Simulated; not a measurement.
Timings for ZnH3OCl: PBE, CCSD(T) and more

ZnH3OCl has 6 atoms, and is taken here as neutral and with spin multiplicity 1. A run at the CCSD(T)/def2-TZVPP level (179 basis functions) took 23 s, on 4 threads of a virtual AMD Turin. Every run below took under a minute.

Neighbour distances: Zn–Cl 2.09 Å, Zn–O 1.77 Å, O–H 0.96 Å, H–H 0.75 Å. No bond of normal length joins ZnHOCl and H2, which come within 2.85 Å. The geometry need not be a minimum. Single points, run with an electronic-structure code. Hardware for each run: 4 threads of a virtual AMD Turin.

Method     Basis                       Energy (hartree)  Correlation energy (hartree)  HOMO–LUMO gap (eV)  Wall time  Notes
LDA        def2-TZVPP (179 functions)  −2311.76703       –                             –                   0.81 s
PBE-D4     def2-TZVPP (179 functions)  −2316.18080       –                             –                   1.2 s
B97M-V     def2-TZVPP (179 functions)  −2316.21767       –                             –                   4.6 s
r²SCAN-D4  def2-TZVPP (179 functions)  −2316.63797       –                             –                   2.0 s
HF         STO-3G (35 functions)       −2287.45781       –                             –                   0.40 s
B3LYP-D4   def2-TZVPP (179 functions)  −2316.79495       –                             –                   1.4 s
PBE0-D4    def2-TZVPP (179 functions)  −2316.23560       –                             7.40                1.9 s
ωB97M-V    def2-TZVPP (179 functions)  −2316.56662       –                             –                   3.9 s
B2PLYP     def2-TZVPP (179 functions)  −2316.26021       –                             –                   2.8 s      15 frozen orbitals
MP2        def2-QZVPP (317 functions)  −2315.11271       −1.04648                      –                   7.5 s      15 frozen orbitals
RPA@PBE    def2-TZVPP (179 functions)  −2315.31775       −1.37798                      –                   2.9 s      15 frozen orbitals
CCSD(T)    def2-TZVPP (179 functions)  −2314.98064       −0.97539                      –                   23 s       15 frozen orbitals

At the same numerical settings on the same kind of machine, B2PLYP/def2-TZVPP took about 2.3 times as long as PBE-D4/def2-TZVPP, RPA@PBE/def2-TZVPP about 2.4 times and CCSD(T)/def2-TZVPP about 19 times. No ratio to PBE-D4/def2-TZVPP is drawn for MP2/def2-QZVPP, since the runs differ in settings.

The CCSD(T)/def2-TZVPP run was launched with:
    dft run in.yaml --threads 4 --pin off --events-out ev --progress --plain --max-ram 9574MiB

Times are wall-clock times, each measured once on a shared host, where other jobs can slow it. The times of the program are those of a development build of December 2026. Unless noted, its times include a search for a lower state from other starts. Results belong to these settings; their convergence is not shown here.
